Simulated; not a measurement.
# What PBE and CCSD(T) cost for SnHOF

SnHOF has 4 atoms, and is taken here as neutral and with spin multiplicity 1. A run at the CCSD(T)/def2-SVP level (59 basis functions) took 2.4 s, on 1 thread of an Arm Neoverse V1. Every run below took under ten seconds.

Neighbour distances: Sn–F 1.95 Å, Sn–O 1.84 Å, Sn–H 1.71 Å. Single points, run with an electronic-structure code. Settings: def2-SVP (59 functions); core potential. Hardware for each run: 1 thread of an Arm Neoverse V1.

| Method | Energy (hartree) | Correlation energy (hartree) | Wall time | Notes |
| --- | --- | --- | --- | --- |
| PBE | −389.61050 | – | 0.83 s |  |
| SVWN5 | −388.27798 | – | 0.58 s |  |
| r²SCAN | −389.77716 | – | 2.3 s |  |
| HF | −388.00806 | – | 0.50 s |  |
| B3LYP | −389.84397 | – | 1.4 s |  |
| PBE0-D4 | −389.60095 | – | 1.4 s |  |
| ωB97M-V | −389.66968 | – | 6.9 s |  |
| B2PLYP | −389.36960 | – | 2.6 s | 6 frozen orbitals |
| MP2 | −388.51229 | −0.50423 | 0.64 s | 6 frozen orbitals |
| RPA@PBE | −388.71397 | −0.76493 | 2.1 s | 6 frozen orbitals |
| CCSD(T) | −388.53217 | −0.52411 | 2.4 s | 6 frozen orbitals |

With matching settings and hardware, ωB97M-V took about 3.0 times as long as r²SCAN, and RPA@PBE about as long. No ratio to r²SCAN is drawn for B2PLYP, MP2 or CCSD(T), because of different settings or searches for a lower state. MP2 gives 96 % of the correlation energy of CCSD(T).

The CCSD(T) run was launched with `dft run in.yaml --threads 1 --pin off --max-ram 3480MiB --events-out events.jsonl --progress --plain --runs-dir runs`.

Each time is the wall time of a single run on a shared host, where other jobs can slow it. The times of the program are those of a development build of December 2026. Unless noted, its times include a search for a lower state from other starts. The results hold for the settings shown, and need not be converged.
